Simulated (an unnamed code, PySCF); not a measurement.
# C2H8N2Si at 3 levels of theory: results, times and hardware

C2H8N2Si (SMILES CC=NN[SiH3]) has 13 atoms, and is taken here as neutral and with spin multiplicity 1.

Neighbour distances include: Si–N 1.73 Å, N–N 1.34 Å, C–N 1.26 Å, C–C 1.49 Å. Single points, computed with the unnamed code. Each one ran with 2 threads of an Intel Xeon at 2.7 GHz.

| Method | Basis | Energy (hartree) | Wall time | Notes |
| --- | --- | --- | --- | --- |
| r²SCAN-D4 | def2-SVP (114 functions) | −479.61823 | 1.9 s | no search from other starts |
| HF | STO-3G (37 functions) | −472.51550 | 0.29 s |  |

No cost ratio is given, since the runs differ in settings.

Another geometry was used too. Neighbour distances include: Si–N 1.74 Å, N–N 1.35 Å, C–N 1.26 Å, C–C 1.49 Å. TDDFT calculation with polarisability, run with PySCF 2.14.0 (with in-house routines). Settings: def2-SVPD (168 functions); density fitting; PBE0 (8 singlets and 3 triplets). Result: lowest singlet excitation 5.51 eV, HOMO–LUMO gap 6.77 eV.

The r²SCAN-D4/def2-SVP run was launched with `dft run input.yaml --threads 2 --pin off --max-ram 4350MiB --events-out events.jsonl --progress --plain --runs-dir runs`.

Times are wall-clock times, each measured once on a host shared with other jobs, which makes it rough. The unnamed code was a development build of December 2026, and later builds may differ in speed. Unless noted, its times include a search for a lower state from other starts. Results belong to these settings; their convergence is not shown here.
